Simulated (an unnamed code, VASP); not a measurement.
# Li2HgBr4: results and run times by method

The system is a crystal of composition Li2HgBr4. A relaxation of cell and atoms at the r²SCAN+rVV10 level (7 atoms, 4×4×6 k mesh) needed 58 min in VASP, with 1 MPI rank on an Intel Xeon (Emerald Rapids).

Starting cell: 7 atoms, space group P4/mmm, edges of 7.253, 7.253 and 3.688 Å, angles of 90°, 27.71 Å³ per atom. Relaxation of cell and atoms, computed with VASP 6.6.1. Settings: plane waves to 830 eV with PAW (Br, Hg, Li_sv); a 4×4×6 k mesh; no spin polarisation. r²SCAN+rVV10 took 58 min with 1 MPI rank on an Intel Xeon (Emerald Rapids). Result: relaxed volume 28.00 Å³/atom, gap 0.88 eV.

The time of r²SCAN+rVV10 includes a first relaxation with PBE, which took 13 min.

Starting cell: 7 atoms, space group P4/mmm, edges of 7.014, 7.014 and 4.071 Å, angles of 90°, 28.61 Å³ per atom. Relaxation of cell and atoms, run with the unnamed code. Settings: plane waves to 420 eV with PAW; a 4×4×6 k mesh; no spin polarisation; PBEsol. Result: relaxed volume 27.71 Å³/atom, gap 0.59 eV.

Each step of the r²SCAN+rVV10 run was launched with `mpirun -np 1 vasp_std > vasp.out`.

Each time is the wall time of a single run on a shared host, where other jobs can slow it. The unnamed code was a development build of December 2026. Gaps are read on the k mesh, which can miss the band edges. The results hold for the settings shown, and need not be converged.
